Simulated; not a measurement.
# Timings for In4Sb3N: PBE, HSE06 and more

The system is a crystal of composition In4Sb3N. A run at the HSE06 level (8 atoms, 4×2×4 k mesh) finished in 6.4 min, on 4 threads of an Intel Xeon Platinum 8259CL (Cascade Lake). Every run below took under ten minutes.

Cell: 8 atoms, space group Pmm2, edges of 4.327, 8.865 and 6.064 Å, angles of 90°, 29.07 Å³ per atom. Single points with forces, stress and bands on a path, computed with an electronic-structure code. Settings: no spin polarisation. Each run used 4 threads of an Intel Xeon Platinum 8259CL (Cascade Lake).
- PBE (plane waves to 420 eV with PAW; 6×4×4 mesh): 33 s; no gap, pressure 1.8 GPa, largest force 0.120 eV/Å
- r²SCAN (plane waves to 500 eV with PAW; 6×4×4 mesh): 32 s; no gap, pressure 0.0 GPa, largest force 0.002 eV/Å
- HSE06 (plane waves to 420 eV with PAW; 4×2×4 mesh; also fields on a grid): 6.4 min; no gap, pressure −0.3 GPa, largest force 0.084 eV/Å

No ratio to PBE is drawn for r²SCAN or HSE06, since the runs differ in settings.

Starting cell: 8 atoms, space group Pmm2, edges of 4.360, 8.950 and 6.169 Å, angles of 90°, 30.09 Å³ per atom. Relaxation of cell and atoms, computed with an electronic-structure code. Settings: plane waves to 500 eV with PAW; a 6×4×4 k mesh; no spin polarisation. r²SCAN took 2.5 min on 4 threads of an Intel Xeon Platinum 8259CL (Cascade Lake). Result: relaxed volume 29.07 Å³/atom, no gap.

The HSE06 run was launched with `dft run input.yaml --threads 4 --pin off --max-ram 6451MiB --backend cpu --events-out ev --progress --plain --runs-dir out`.

Each time is the wall time of a single run on a host shared with other jobs, which makes it rough. The times of the program are those of a development build of December 2026. Results belong to these settings; their convergence is not shown here.
